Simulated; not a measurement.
# How long does CCSD(T) take for AlBSiH5?

AlBSiH5 has 8 atoms, and is taken here as neutral and with spin multiplicity 2. A run at the CCSD(T)/def2-SVP level (75 basis functions) needed 4.8 s, on 1 thread of an Intel Xeon 6975P-C (Granite Rapids). Every run below took under a minute.

Neighbour distances: Al–Si 2.42 Å, Al–B 2.03 Å, Si–H 1.49 Å, B–H 1.20 to 1.26 Å. Single points, computed with an electronic-structure code. Settings: def2-TZVPP (185 functions); unrestricted. Each one ran with 2 threads of an Arm Neoverse V1.

| Method | Energy (hartree) | Wall time |
| --- | --- | --- |
| PBE-D4 | −559.38030 | 4.1 s |
| r²SCAN-D4 | −559.63665 | 11 s |
| B3LYP-D4 | −559.77194 | 6.0 s |
| PBE0-D4 | −559.43705 | 7.0 s |
| ωB97M-V | −559.63327 | 18 s |

No ratio to PBE-D4 is drawn for the higher levels, because of searches for a lower state.

Another geometry was used too. Neighbour distances: Al–Si 2.41 Å, Al–B 2.03 Å, Si–H 1.49 Å, B–H 1.21 to 1.28 Å. Single points, run with an electronic-structure code. Settings: unrestricted. Each one ran with 1 thread of an Intel Xeon 6975P-C (Granite Rapids).

| Method | Basis | Energy (hartree) | Correlation energy (hartree) | Wall time | Notes |
| --- | --- | --- | --- | --- | --- |
| MP2 | def2-TZVPP (185 functions) | −558.67018 | −0.29778 | 8.7 s | 11 frozen orbitals |
| CCSD(T) | def2-SVP (75 functions) | −558.46841 | −0.31036 | 4.8 s | 11 frozen orbitals |

No cost ratio is given, since the runs differ in settings. ⟨S²⟩ of the unrestricted determinant reaches 0.97, against 0.75 for a pure spin state.

The CCSD(T)/def2-SVP run was launched with `dft run input.yaml --threads 1 --pin off --max-ram 2610MiB --events-out events.jsonl --progress --plain --runs-dir runs`.

Each time is the wall time of a single run on a shared host, where other jobs can slow it. The program was a development build of December 2026, and later builds may differ in speed. Unless noted, its times include a search for a lower state from other starts. The results hold for the settings shown, and need not be converged.
